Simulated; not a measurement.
# CBCu: results and run times by method

CBCu (SMILES [B]1=[C+][Cu-]1) has 3 atoms, and is taken here as neutral and with spin multiplicity 3, which need not be its ground state. A run at the CCSD(T)/def2-TZVPP level (126 basis functions) finished in 68 s, on 1 thread of an Intel Xeon Platinum 8488C (Sapphire Rapids). Every run below took under five minutes.

Neighbour distances: Cu–C 1.90 Å, Cu–B 2.07 Å, B–C 1.48 Å. Single points, run with an electronic-structure code. Settings: unrestricted. Each one ran with 1 thread of an Intel Xeon Platinum 8488C (Sapphire Rapids).
- PBE0 (def2-TZVPD, 122 functions; also forces): 6.3 s; energy −1702.95608 hartree, dipole 3.74 D
- CCSD(T) (def2-TZVPP, 126 functions; 7 frozen orbitals): 68 s; energy −1702.31362 hartree, correlation energy −1.01065 hartree

No ratio is drawn from the two times, since the runs differ in settings. ⟨S²⟩ of the unrestricted determinant reaches 2.19, against 2.00 for a pure spin state. The T1 diagnostic reaches 0.049, so coupled cluster is less dependable here than usual.

The CCSD(T)/def2-TZVPP run was launched with `dft run input.yaml --threads 1 --pin off --max-ram 2610MiB --events-out events.jsonl --progress --plain --runs-dir runs`.

Times are wall-clock times, each measured once on a host shared with other jobs, which makes it rough. The times of the program are those of a development build of December 2026. Unless noted, its times include a search for a lower state from other starts. The results hold for the settings shown, and need not be converged.
